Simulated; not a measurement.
# C3H6Br at 2 levels of theory: results, times and hardware

C3H6Br (SMILES [Br].[CH2][CH]C) has 10 atoms, and is taken here as neutral and with spin multiplicity 2. A run at the r²SCAN-D4/def2-SVP level (104 basis functions) took 2.1 s, on 2 threads of an Intel Xeon 6975P-C (Granite Rapids).

Neighbour distances: C–C 1.34 to 1.48 Å, C–H 1.08 to 1.09 Å. No bond of normal length joins C3H6 and Br, which come within 2.72 Å. Single points, run with an electronic-structure code. Settings: unrestricted. Each run used 2 threads of an Intel Xeon 6975P-C (Granite Rapids).
- r²SCAN-D4 (def2-SVP, 104 functions; no search from other starts): 2.1 s; energy −2691.54788 hartree
- HF (STO-3G, 39 functions): 0.55 s; energy −2660.29893 hartree

No cost ratio is given, since the runs differ in settings. ⟨S²⟩ of the unrestricted determinant reaches 1.05, against 0.75 for a pure spin state.

The r²SCAN-D4/def2-SVP run was launched with `dft run input.yaml --threads 2 --pin off --max-ram 4350MiB --events-out events.jsonl --progress --plain --runs-dir runs`.

Each time is the wall time of a single run on a shared host, where other jobs can slow it. The times of the program are those of a development build of December 2026. Unless noted, its times include a search for a lower state from other starts. Results belong to these settings; their convergence is not shown here.
